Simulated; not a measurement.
# The cost of calculations on SiN3H6Br

SiN3H6Br (SMILES N[Si](N)(N)Br) has 11 atoms, and is taken here as neutral and with spin multiplicity 1. A run at the CCSD(T)/def2-TZVPP level (267 basis functions) took 5.8 min, on 4 threads of an Arm Neoverse V2. Every run below took under ten minutes.

Neighbour distances: Si–Br 2.25 Å, Si–N 1.70 Å, N–H 1.01 Å. Single points, computed with an electronic-structure code. Hardware for each run: 4 threads of an Arm Neoverse V2.

| Method | Basis | Energy (hartree) | Correlation energy (hartree) | HOMO–LUMO gap (eV) | Dipole (D) | Wall time | Notes |
| --- | --- | --- | --- | --- | --- | --- | --- |
| BLYP-D4 | def2-TZVPP (267 functions) | −3031.74877 | – | 5.43 | – | 2.4 s |  |
| revPBE-D4 | def2-TZVPP (267 functions) | −3031.45313 | – | 5.59 | – | 2.3 s |  |
| B97M-V | def2-TZVPP (267 functions) | −3031.20489 | – | 6.20 | – | 10 s |  |
| r²SCAN-D4 | def2-TZVPP (267 functions) | −3031.64117 | – | 6.59 | 2.75 | 6.0 s | also forces |
| HSE06-D4 | def2-TZVPP (267 functions) | −3031.15564 | – | 7.10 | – | 4.3 s |  |
| PBE0-D4 | def2-TZVPP (267 functions) | −3031.16682 | – | 7.87 | – | 3.9 s |  |
| r²SCANh-D4 | def2-TZVPP (267 functions) | −3031.63109 | – | 7.38 | – | 7.0 s |  |
| PBE-QIDH | def2-TZVPP (267 functions) | −3030.74855 | – | – | – | 7.5 s | 17 frozen orbitals |
| MP2 | def2-QZVPP (510 functions) | −3029.93043 | −1.41282 | – | – | 32 s | 17 frozen orbitals |
| RPA@PBE | def2-TZVPP (267 functions) | −3030.01175 | −1.62009 | – | – | 7.5 s | 17 frozen orbitals |
| CCSD(T) | def2-TZVPP (267 functions) | −3029.55740 | −1.10711 | – | – | 5.8 min | 17 frozen orbitals |

With matching settings and hardware, PBE-QIDH/def2-TZVPP took about 3.1 times as long as BLYP-D4/def2-TZVPP, RPA@PBE/def2-TZVPP about 3.1 times and CCSD(T)/def2-TZVPP about 140 times. No ratio to BLYP-D4/def2-TZVPP is drawn for r²SCAN-D4/def2-TZVPP or MP2/def2-QZVPP, since the runs differ in settings.

The CCSD(T)/def2-TZVPP run was launched with `dft run in.yaml --threads 4 --pin off --events-out ev --progress --plain --max-ram 11315MiB`.

Times are wall-clock times, each measured once on a host shared with other jobs, which makes it rough. The program was a development build of December 2026, and later builds may differ in speed. Unless noted, its times include a search for a lower state from other starts. Results belong to these settings; their convergence is not shown here.
